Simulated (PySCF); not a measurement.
C2H3O2 at 3 levels of theory: results, times and hardware

C2H3O2 (SMILES OC1=[O+]C1) has 7 atoms, and is taken here with a charge of +1 and with spin multiplicity 1. A run at the HSE06/def2-TZVP level (142 basis functions) took 7.4 s in PySCF, on 1 thread of an Arm Neoverse V1.

Neighbour distances: C–O 1.25 to 1.57 Å, C–C 1.42 Å, O–H 0.98 Å, C–H 1.10 Å. Single points, computed with PySCF 2.14.0 (with in-house routines). Settings: def2-TZVP (142 functions); density fitting. Each run used 1 thread of an Arm Neoverse V1.

Method       Energy (hartree)  HOMO–LUMO gap (eV)  Wall time
LDA          −226.42337        6.45                6.1 s
HSE06        −227.96568        8.57                7.4 s
PBE0-D3(BJ)  −227.94831        9.38                2.9 s

On like hardware and at like settings, HSE06 took about 1.2 times as long as LDA. No ratio to LDA is drawn for PBE0-D3(BJ), because of a very short run.

Times are wall-clock times, each measured once on a shared host, where other jobs can slow it. Results belong to these settings; their convergence is not shown here.
